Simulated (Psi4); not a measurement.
CH3Mg: results and run times by method

CH3Mg (SMILES [CH3][Mg]) has 5 atoms, and is taken here as neutral and with spin multiplicity 4, which need not be its ground state. A run at the MP3/cc-pVTZ level (106 basis functions) took 21 s in Psi4, on 1 thread of an AMD EPYC 9R45 (Zen 5).

Neighbour distances: Mg–C 2.12 Å, C–H 1.09 Å. Single points, computed with Psi4 1.11. Settings: cc-pVTZ (106 functions); unrestricted. Each run used 1 thread of an AMD EPYC 9R45 (Zen 5).

Method      Energy (hartree)  Correlation energy (hartree)  Dipole (D)  Wall time  Notes
ωB97X-V     −239.73517        –                             4.42        47 s
DSD-PBEP86  −239.46206        –                             –           62 s       2 frozen orbitals; density fitting for correlation
MP3         −239.28737        −0.20544                      –           21 s       2 frozen orbitals

No ratio to ωB97X-V is drawn for DSD-PBEP86 or MP3, since the runs differ in settings.

The MP3 run was launched with:
    psi4 input.dat output.dat -n 1

Times are wall-clock times, each measured once on a shared host, where other jobs can slow it. The results hold for the settings shown, and need not be converged.
